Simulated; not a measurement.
# How long does PBE0 take for Mg5Se6?

Mg5Se6 has 11 atoms, and is taken here as neutral and with spin multiplicity 1. A run at the PBE0-D4/def2-SVP level (282 basis functions) needed 31 s, on 4 threads of an Arm Neoverse V2, building on an earlier run. Every run below took under a minute.

Neighbour distances: Se–Se 2.41 to 2.45 Å, Mg–Se 2.39 to 2.85 Å, Mg–Mg 2.82 to 3.32 Å. Single points, run with an electronic-structure code. Settings: def2-SVP (282 functions); no search from other starts; started from an earlier run. Each run used 4 threads of an Arm Neoverse V2.

| Method | Energy (hartree) | HOMO–LUMO gap (eV) | Dipole (D) | Wall time | Notes |
| --- | --- | --- | --- | --- | --- |
| PBE-D4 | −15405.35783 | 1.45 | 3.69 | 12 s | also forces |
| r²SCAN-D4 | −15407.96725 | 1.54 | – | 24 s |  |
| PBE0-D4 | −15405.90493 | 2.88 | – | 31 s |  |

No ratio to PBE-D4 is drawn for r²SCAN-D4 or PBE0-D4, since the runs differ in settings.

The PBE0-D4 run was launched with `dft run in.yaml --threads 4 --pin off --events-out ev --progress --plain --max-ram 6963MiB`.

Each time is the wall time of a single run on a host shared with other jobs, which makes it rough. The program was a development build of December 2026, and later builds may differ in speed. The results hold for the settings shown, and need not be converged.
